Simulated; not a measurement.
# The cost of calculations on C7H8Cl

C7H8Cl (SMILES ClC1=CCC[CH+]C=C1) has 16 atoms, and is taken here with a charge of +1 and with spin multiplicity 1. A run at the r²SCAN-D4/def2-SVP level (156 basis functions) needed 2.7 s, on 4 threads of an Arm Neoverse V1.

Neighbour distances: C–Cl 1.73 Å, C–C 1.37 to 1.53 Å, C–H 1.08 to 1.10 Å. Single points, run with an electronic-structure code. Hardware for each run: 4 threads of an Arm Neoverse V1.
- r²SCAN-D4 (def2-SVP, 156 functions; no search from other starts): 2.7 s; energy −730.89975 hartree
- HF (STO-3G, 52 functions): 0.26 s; energy −720.79826 hartree

No cost ratio is given, since the runs differ in settings.

The r²SCAN-D4/def2-SVP run was launched with `dft run input.yaml --threads 4 --pin off --max-ram 7830MiB --events-out events.jsonl --progress --plain --runs-dir runs`.

Times are wall-clock times, each measured once on a shared host, where other jobs can slow it. The times of the program are those of a development build of December 2026. Unless noted, its times include a search for a lower state from other starts. Results belong to these settings; their convergence is not shown here.
